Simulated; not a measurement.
# CH7BGaNO: results and run times by method

CH7BGaNO has 12 atoms, and is taken here as neutral and with spin multiplicity 1. A run at the CCSD(T)/def2-TZVPP level (270 basis functions) took 4.0 min, on 4 threads of an Arm Neoverse V2.

Neighbour distances include: Ga–O 2.18 Å, Ga–N 1.91 Å, Ga–B 2.55 Å, B–O 1.43 Å. Single points, computed with an electronic-structure code. Each one ran with 4 threads of an Arm Neoverse V2.

| Method | Basis | Energy (hartree) | Correlation energy (hartree) | HOMO–LUMO gap (eV) | Dipole (D) | Wall time | Notes |
| --- | --- | --- | --- | --- | --- | --- | --- |
| BLYP-D4 | def2-TZVPP (270 functions) | −2122.20398 | – | 4.73 | – | 2.0 s |  |
| revPBE-D4 | def2-TZVPP (270 functions) | −2122.00680 | – | 4.86 | – | 2.0 s |  |
| B97M-V | def2-TZVPP (270 functions) | −2121.80846 | – | 5.28 | – | 9.0 s |  |
| r²SCAN-D4 | def2-TZVPP (270 functions) | −2122.07431 | – | 5.49 | 2.11 | 4.7 s | also forces |
| HSE06-D4 | def2-TZVPP (270 functions) | −2121.70148 | – | 6.16 | – | 3.3 s |  |
| PBE0-D4 | def2-TZVPP (270 functions) | −2121.71345 | – | 6.93 | – | 3.0 s |  |
| r²SCANh-D4 | def2-TZVPP (270 functions) | −2122.05482 | – | 6.25 | – | 4.7 s |  |
| B2PLYP | def2-TZVPP (270 functions) | −2121.67035 | – | – | – | 5.5 s | 13 frozen orbitals |
| MP2 | def2-QZVPP (527 functions) | −2120.69756 | −1.25990 | – | – | 25 s | 13 frozen orbitals |
| RPA@PBE | def2-TZVPP (270 functions) | −2120.85784 | −1.54249 | – | – | 6.0 s | 13 frozen orbitals |
| CCSD(T) | def2-TZVPP (270 functions) | −2120.41616 | −1.02837 | – | – | 4.0 min | 13 frozen orbitals |

With matching settings and hardware, B2PLYP/def2-TZVPP took about 2.7 times as long as BLYP-D4/def2-TZVPP, RPA@PBE/def2-TZVPP about 2.9 times and CCSD(T)/def2-TZVPP about 120 times. No ratio to BLYP-D4/def2-TZVPP is drawn for r²SCAN-D4/def2-TZVPP or MP2/def2-QZVPP, since the runs differ in settings.

The CCSD(T)/def2-TZVPP run was launched with `dft run in.yaml --threads 4 --pin off --events-out ev --progress --plain --max-ram 10444MiB`.

Times are wall-clock times, each measured once on a shared host, where other jobs can slow it. The times of the program are those of a development build of December 2026. Unless noted, its times include a search for a lower state from other starts. Results belong to these settings; their convergence is not shown here.
